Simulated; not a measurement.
# What BLYP and CCSD(T) cost for Si2H4O2F

Si2H4O2F (SMILES O[SiH][SiH](O)F) has 9 atoms, and is taken here as neutral and with spin multiplicity 2. A run at the CCSD(T)/def2-TZVPP level (233 basis functions) needed 16 s, on one NVIDIA H100 GPU and 2 threads of an AMD EPYC 7R13 (Zen 3). Every run below took under a minute.

Neighbour distances include: Si–Si 2.35 Å, Si–F 1.60 Å, Si–O 1.63 to 1.67 Å, Si–H 1.48 to 1.50 Å. Single points, run with an electronic-structure code. Settings: unrestricted.

| Method | Basis | Energy (hartree) | Correlation energy (hartree) | Dipole (D) | Wall time | Hardware | Notes |
| --- | --- | --- | --- | --- | --- | --- | --- |
| BLYP-D4 | def2-TZVPP (233 functions) | −831.91037 | – | – | 4.3 s | 2 threads, AMD EPYC 7R13 (Zen 3) |  |
| revPBE-D4 | def2-TZVPP (233 functions) | −831.74027 | – | – | 4.0 s | 2 threads, AMD EPYC 7R13 (Zen 3) |  |
| B97M-V | def2-TZVPP (233 functions) | −831.69689 | – | – | 14 s | 2 threads, AMD EPYC 7R13 (Zen 3) |  |
| r²SCAN-D4 | def2-TZVPP (233 functions) | −831.76922 | – | 2.90 | 9.5 s | 2 threads, AMD EPYC 7R13 (Zen 3) | also forces |
| CAM-B3LYP-D4 | def2-TZVPP (233 functions) | −831.88366 | – | – | 8.5 s | 2 threads, AMD EPYC 7R13 (Zen 3) |  |
| HSE06-D4 | def2-TZVPP (233 functions) | −831.41225 | – | – | 7.5 s | 2 threads, AMD EPYC 7R13 (Zen 3) |  |
| PBE0-D4 | def2-TZVPP (233 functions) | −831.43641 | – | – | 7.0 s | 2 threads, AMD EPYC 7R13 (Zen 3) |  |
| PBE-QIDH | def2-TZVPP (233 functions) | −831.22964 | – | – | 11 s | 2 threads, AMD EPYC 7R13 (Zen 3) | 13 frozen orbitals |
| MP2 | cc-pV(Q+d)Z (413 functions) | −830.68198 | −1.03018 | – | 6.0 s | 1 × NVIDIA H100 + 2 threads, AMD EPYC 7R13 (Zen 3) | 13 frozen orbitals |
| RPA@PBE | def2-TZVPP (233 functions) | −831.06286 | −1.51068 | – | 11 s | 2 threads, AMD EPYC 7R13 (Zen 3) | 13 frozen orbitals |
| CCSD(T) | def2-TZVPP (233 functions) | −830.63377 | −1.00781 | – | 16 s | 1 × NVIDIA H100 + 2 threads, AMD EPYC 7R13 (Zen 3) | 13 frozen orbitals |

No ratio to BLYP-D4/def2-TZVPP is drawn for the higher levels, because of different hardware or settings or searches for a lower state.

The CCSD(T)/def2-TZVPP run was launched with `dft run in.yaml --threads 2 --pin off --events-out ev --progress --plain --max-ram 32768MiB --backend cuda --devices 0, --max-vram 18GiB`.

Times are wall-clock times, each measured once on a host shared with other jobs, which makes it rough. Other jobs may have used the GPU too. The program was a development build of December 2026, and later builds may differ in speed. Unless noted, its times include a search for a lower state from other starts. Results belong to these settings; their convergence is not shown here.
